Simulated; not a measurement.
# What PBE and PBE0 cost for C2H5NSi

C2H5NSi has 9 atoms, and is taken here as neutral and with spin multiplicity 1. A geometry optimisation at the PBE0-D4/def2-TZVP level (160 basis functions) took 97 s, on 2 threads of an Arm Neoverse V1.

Neighbour distances at the start include: Si–C 1.84 Å, C–N 1.22 Å, C–C 1.69 Å, Si–H 1.50 to 1.51 Å. Geometry optimisation, computed with an electronic-structure code. Settings: def2-TZVP (160 functions). PBE0-D4 took 97 s on 2 threads of an Arm Neoverse V1. Result: energy −423.13910 hartree, dipole 4.33 D.

Neighbour distances at the start include: Si–C 1.46 Å, C–N 1.71 Å, C–C 1.51 Å, Si–H 1.42 Å. Geometry optimisation, run with an electronic-structure code. Settings: def2-SVP (85 functions). PBE-D4 took 29 s on 2 threads of an Arm Neoverse V1. Result: energy −422.82447 hartree, dipole 2.86 D.

The PBE0-D4/def2-TZVP run was launched with `dft run in.yaml --threads 2 --pin off --events-out ev --progress --plain --max-ram 4352MiB`.

Times are wall-clock times, each measured once on a shared host, where other jobs can slow it. The times of the program are those of a development build of December 2026. Unless noted, its times include a search for a lower state from other starts. The results hold for the settings shown, and need not be converged.
